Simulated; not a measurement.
Timings for C2H9O2ScSi: PBE, CCSD(T) and more

C2H9O2ScSi has 15 atoms, and is taken here with a charge of +1 and with spin multiplicity 2. A run at the CCSD(T)/def2-TZVPP level (356 basis functions) finished in 2.7 min, on one NVIDIA H100 GPU and 2 threads of an AMD EPYC 7R13 (Zen 3). Every run below took under five minutes.

Neighbour distances include: Sc–O 1.86 to 1.90 Å, Sc–C 2.20 Å, Si–O 1.63 Å, C–O 1.39 Å. Single points, run with an electronic-structure code. Settings: unrestricted. Each one ran with one NVIDIA H100 GPU and 2 threads of an AMD EPYC 7R13 (Zen 3).

Method     Basis                       Energy (hartree)  Correlation energy (hartree)  Wall time  Notes
PBE-D4     def2-TZVPP (356 functions)  −1281.58189       –                             17 s
r²SCAN-D4  def2-TZVPP (356 functions)  −1282.04043       –                             12 s
B3LYP-D4   def2-TZVPP (356 functions)  −1282.27956       –                             11 s
PBE0-D4    def2-TZVPP (356 functions)  −1281.63823       –                             9.0 s
ωB97M-V    def2-TZVPP (356 functions)  −1282.03135       –                             13 s
B2PLYP     def2-TZVPP (356 functions)  −1281.75697       –                             26 s       14 frozen orbitals
MP2        def2-QZVPP (661 functions)  −1280.74799       −1.32494                      32 s       14 frozen orbitals
CCSD(T)    def2-TZVPP (356 functions)  −1280.71231       −1.32420                      2.7 min    14 frozen orbitals

No ratio to PBE-D4/def2-TZVPP is drawn for the higher levels, because of different settings or searches for a lower state. A busy host probably lengthened the run of B2PLYP/def2-TZVPP.

The CCSD(T)/def2-TZVPP run was launched with:
    dft run in.yaml --threads 2 --pin off --events-out ev --progress --plain --max-ram 22528MiB --backend cuda --devices 0, --max-vram 18GiB

Each time is the wall time of a single run on a shared host, where other jobs can slow it. Other jobs may have used the GPU too. The times of the program are those of a development build of December 2026. Unless noted, its times include a search for a lower state from other starts. The results hold for the settings shown, and need not be converged.
